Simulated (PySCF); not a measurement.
# How long does B3LYP take for C8H4N2?

C8H4N2 (SMILES C=C1C=C(C#N)C(C#N)=C1) has 14 atoms, and is taken here as neutral and with spin multiplicity 1. A run at the B3LYP/def2-SVP level (160 basis functions) took 11 s in PySCF, on 1 thread of an Arm Neoverse V2.

Neighbour distances: C–N 1.15 Å, C–C 1.34 to 1.48 Å, C–H 1.07 to 1.08 Å. NMR calculation with field gradients, run with PySCF 2.14.0 (with in-house routines). Settings: pcSseg-1 (190 functions); density fitting; continuum solvent, methanol. WP04 took 29 s on 1 thread of an Arm Neoverse V2. Result: mean C shielding 39.6 ppm, mean H shielding 24.62 ppm, HOMO–LUMO gap 3.40 eV.

The geometry is the same as above. Single point, run with PySCF 2.14.0 (with in-house routines). Settings: def2-SVP (160 functions); density fitting; continuum solvent, methanol. B3LYP took 11 s on 1 thread of an Arm Neoverse V2. Result: energy −416.38419 hartree, HOMO–LUMO gap 3.93 eV, dipole 11.05 D.

Times are wall-clock times, each measured once on a shared host, where other jobs can slow it. The results hold for the settings shown, and need not be converged.
